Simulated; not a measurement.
C2H4BO: results and run times by method

C2H4BO has 8 atoms, and is taken here with a charge of +1 and with spin multiplicity 1. A run at the CCSD(T)/def2-TZVPP level (180 basis functions) took 26 s, on 2 threads of an Intel Xeon Platinum 8259CL (Cascade Lake). Every run below took under a minute.

Neighbour distances: C–O 1.26 to 1.54 Å, B–C 1.58 to 1.63 Å, C–H 1.09 Å, B–H 1.18 Å. Single points, run with an electronic-structure code. Settings: def2-TZVPP (180 functions). Each run used 2 threads of an Intel Xeon Platinum 8259CL (Cascade Lake).

Method     Energy (hartree)  Correlation energy (hartree)  HOMO–LUMO gap (eV)  Wall time  Notes
PBE-D4     −178.14819        –                             –                   1.6 s
r²SCAN-D4  −178.26610        –                             –                   2.9 s
B3LYP-D4   −178.38525        –                             –                   2.4 s
PBE0-D4    −178.16112        –                             5.83                2.1 s
ωB97M-V    −178.30456        –                             –                   6.0 s
CCSD(T)    −178.00413        −0.67303                      –                   26 s       4 frozen orbitals

On like hardware and at like settings, r²SCAN-D4 took about 1.8 times as long as PBE-D4, ωB97M-V about 3.6 times and CCSD(T) about 16 times.

The CCSD(T) run was launched with:
    dft run in.yaml --threads 2 --pin off --events-out ev --progress --plain --max-ram 4352MiB

Each time is the wall time of a single run on a host shared with other jobs, which makes it rough. The times of the program are those of a development build of December 2026. Unless noted, its times include a search for a lower state from other starts. Results belong to these settings; their convergence is not shown here.
